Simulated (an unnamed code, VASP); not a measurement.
Lu2SeO2 at 5 levels of theory: results, times and hardware

The system is a crystal of composition Lu2SeO2. A run at the HSE06 level (5 atoms, 6×6×2 k mesh) needed 57 s in the unnamed code, on 4 threads of an Arm Neoverse V2.

Cell: 5 atoms, space group P-3m1, edges of 3.742, 3.742 and 6.681 Å, angles of 90°, 90° and 120°, 16.20 Å³ per atom. Single points with forces, stress and bands on a path, run with the unnamed code. Settings: no spin polarisation. Hardware for each run: 4 threads of an Arm Neoverse V2.

Method  Basis        k mesh   Gap (eV)  Pressure (GPa)  Largest force (eV/Å)  Wall time  Notes
PBE     PAW, 420 eV  12×12×4  2.07      2.8             0.139                 6.4 s
r²SCAN  PAW, 500 eV  12×12×4  2.51      0.0             0.002                 12 s       also fields on a grid
HSE06   PAW, 420 eV  6×6×2    3.03      1.1             0.013                 57 s
PBE0    PAW, 420 eV  6×6×2    3.71      1.2             0.020                 57 s

No ratio to PBE is drawn for r²SCAN, HSE06 or PBE0, since the runs differ in settings.

Starting cell: 5 atoms, space group P-3m1, edges of 3.717, 3.717 and 6.637 Å, angles of 90°, 90° and 120°, 15.88 Å³ per atom. Relaxation of cell and atoms, computed with VASP 6.6.1. Settings: plane waves to 660 eV with PAW (Lu, O, Se); a 12×12×4 k mesh; no spin polarisation; r²SCAN+rVV10. Result: relaxed volume 16.15 Å³/atom, gap 2.49 eV.

r²SCAN+rVV10 includes a first relaxation with PBE.

The HSE06 run was launched with:
    dft run input.yaml --threads 4 --pin off --max-ram 5529MiB --backend cpu --events-out ev --progress --plain --runs-dir out

Each time is the wall time of a single run on a host shared with other jobs, which makes it rough. The times of the unnamed code are those of a development build of December 2026. Gaps are read on the k mesh, which can miss the band edges. Results belong to these settings; their convergence is not shown here.
